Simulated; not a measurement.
Timings for CH4AlFS: BLYP, CCSD(T) and more

CH4AlFS has 8 atoms, and is taken here as neutral and with spin multiplicity 1. A run at the CCSD(T)/def2-TZVPP level (202 basis functions) needed 69 s, on 2 threads of an Arm Neoverse V1. Every run below took under five minutes.

Neighbour distances include: Al–F 1.65 Å, C–S 1.80 Å, Al–C 1.95 Å, S–H 1.34 Å. Single points, computed with an electronic-structure code. Hardware for each run: 2 threads of an Arm Neoverse V1.

Method      Basis                       Energy (hartree)  Correlation energy (hartree)  HOMO–LUMO gap (eV)  Dipole (D)  Wall time  Notes
BLYP-D4     def2-TZVPP (202 functions)  −781.11042        –                             3.80                –           2.7 s
revPBE-D4   def2-TZVPP (202 functions)  −780.96857        –                             3.94                –           2.3 s
B97M-V      def2-TZVPP (202 functions)  −780.93498        –                             4.34                –           12 s
r²SCAN-D4   def2-TZVPP (202 functions)  −781.00809        –                             4.47                1.35        6.0 s      also forces
HSE06-D4    def2-TZVPP (202 functions)  −780.71170        –                             5.13                –           3.8 s
PBE0-D4     def2-TZVPP (202 functions)  −780.73212        –                             5.91                –           3.2 s
r²SCAN0-D4  def2-TZVPP (202 functions)  −780.98295        –                             6.27                –           6.5 s
B2PLYP      def2-TZVPP (202 functions)  −780.79554        –                             –                   –           6.0 s      12 frozen orbitals
MP2         def2-QZVPP (374 functions)  −780.00322        −0.73896                      –                   –           19 s       12 frozen orbitals
RPA@PBE     def2-TZVPP (202 functions)  −780.31053        −1.12111                      –                   –           6.0 s      12 frozen orbitals
CCSD(T)     def2-TZVPP (202 functions)  −779.98278        −0.74425                      –                   –           69 s       12 frozen orbitals

At the same numerical settings on the same kind of machine, B2PLYP/def2-TZVPP took about 2.3 times as long as BLYP-D4/def2-TZVPP, RPA@PBE/def2-TZVPP about 2.3 times and CCSD(T)/def2-TZVPP about 26 times. No ratio to BLYP-D4/def2-TZVPP is drawn for r²SCAN-D4/def2-TZVPP or MP2/def2-QZVPP, since the runs differ in settings.

The CCSD(T)/def2-TZVPP run was launched with:
    dft run in.yaml --threads 2 --pin off --events-out ev --progress --plain --max-ram 4352MiB

Times are wall-clock times, each measured once on a shared host, where other jobs can slow it. The times of the program are those of a development build of December 2026. Unless noted, its times include a search for a lower state from other starts. Results belong to these settings; their convergence is not shown here.
